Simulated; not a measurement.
# LiSi8O16: results and run times by method

The system is a supercell of composition LiSi8O16. A run at the HSE06 level (25 atoms, 1×1×1 shifted k mesh) needed 32 s, on 8 threads of an Intel Xeon at 2.7 GHz, building on an earlier run.

Cell: 25 atoms, edges of 8.726, 8.726 and 7.186 Å, angles of 65.7°, 65.7° and 48.6°, 14.65 Å³ per atom. Single points with forces, run with an electronic-structure code. Settings: a 1×1×1 shifted k mesh; spin-polarised; total moment held. Each run used 8 threads of an Intel Xeon at 2.7 GHz.

| Method | Basis | Gap (eV) | Largest force (eV/Å) | Net moment (μB) | Wall time | Notes |
| --- | --- | --- | --- | --- | --- | --- |
| PBE | PAW (an earlier set), 550 eV | 0.10 | 0.026 | 1.00 | 5.5 s |  |
| r²SCAN | PAW (an earlier set), 500 eV | 0.21 | 0.339 | 1.00 | 9.0 s |  |
| HSE06 | PAW (an earlier set), 420 eV | 0.56 | 0.388 | 1.00 | 32 s | started from an earlier run; also populations, field gradients and analysis of states |

No ratio to PBE is drawn for r²SCAN or HSE06, since the runs differ in settings. At one k point in this cell, the results of HSE06 may be off.

The HSE06 run was launched with `dft run input.yaml --threads 8 --pin off --max-ram 19783MiB --backend cpu --events-out ev --progress --plain --runs-dir out`.

Each time is the wall time of a single run on a host shared with other jobs, which makes it rough. The times of the program are those of a development build of December 2026. With spin, its times can include a search for a lower state. Gaps lie between the cell's highest filled and lowest empty level on the k mesh. The 1×1×1 mesh is coarse, and a denser one would cost more. The results hold for the settings shown, and need not be converged.
